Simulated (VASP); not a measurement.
# How long does r²SCAN take for BBi4N3?

The system is a crystal of composition BBi4N3. A run at the r²SCAN level (8 atoms, 8×8×8 k mesh) needed 42 min in VASP, with 1 MPI rank on an AMD EPYC (Zen 5).

Cell: 8 atoms, space group I4/mmm, edges of 6.365 Å, angles of 132.6°, 132.6° and 69.3°, 17.14 Å³ per atom. Single points with forces and stress, run with VASP 6.6.1. Settings: an 8×8×8 k mesh; no spin polarisation. Each run used 1 MPI rank on an AMD EPYC (Zen 5).
- PBE (plane waves to 600 eV with PAW (B, Bi_d, N); also fields on a grid): 13 min; no gap, pressure 0.0 GPa, largest force 0.000 eV/Å
- r²SCAN (plane waves to 660 eV with PAW (B, Bi_d, N)): 42 min; no gap, pressure −2.0 GPa, largest force 0.010 eV/Å

No ratio is drawn from the two times, since the runs differ in settings. The time of r²SCAN includes a first step with PBE, which took 11 min.

Each step of the r²SCAN run was launched with `mpirun -np 1 vasp_std > vasp.out`.

Each time is the wall time of a single run on a host shared with other jobs, which makes it rough. Results belong to these settings; their convergence is not shown here.
